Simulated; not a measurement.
# Timings for Cu32I33: PBEsol and HSE06

The system is a supercell of composition Cu32I33. A run at the HSE06 level (65 atoms, 1×1×1 shifted k mesh) needed 2.5 min, on one NVIDIA GB200 GPU and 8 threads of an Arm Neoverse V2. Every run below took under five minutes.

Cell: 65 atoms, edges of 11.882 Å, angles of 90°, 25.81 Å³ per atom. Single point with forces, populations and analysis of states, run with an electronic-structure code. Settings: plane waves to 420 eV with PAW; a 1×1×1 shifted k mesh; spin-polarised; symmetry off. HSE06 took 2.5 min on one NVIDIA GB200 GPU and 8 threads of an Arm Neoverse V2. Result: largest force 0.124 eV/Å.

At one k point in this cell, the results of HSE06 may be off.

Starting cell: 65 atoms, edges of 11.882 Å, angles of 90°, 25.81 Å³ per atom. Its atoms' positions may differ from those above. Relaxation of the atoms, computed with an electronic-structure code. Further output: populations. Settings: plane waves to 420 eV with PAW; a 1×1×1 shifted k mesh; spin-polarised; symmetry off. PBEsol took 21 s on one NVIDIA GB200 GPU and 8 threads of an Arm Neoverse V2. Result: gap 0.13 eV, net moment 1.00 μB.

The HSE06 run was launched with `dft run in.yaml --threads 8 --pin off --max-ram 118750MiB --runs-dir r --events-out ev --progress --plain --backend cuda --devices 0, --max-vram 170GiB`.

Each time is the wall time of a single run on a shared host, where other jobs can slow it. Other jobs may have used the GPU too. The program was a development build of December 2026, and later builds may differ in speed. With spin, its times can include a search for a lower state. Gaps lie between the cell's highest filled and lowest empty level on the k mesh. Results belong to these settings; their convergence is not shown here.
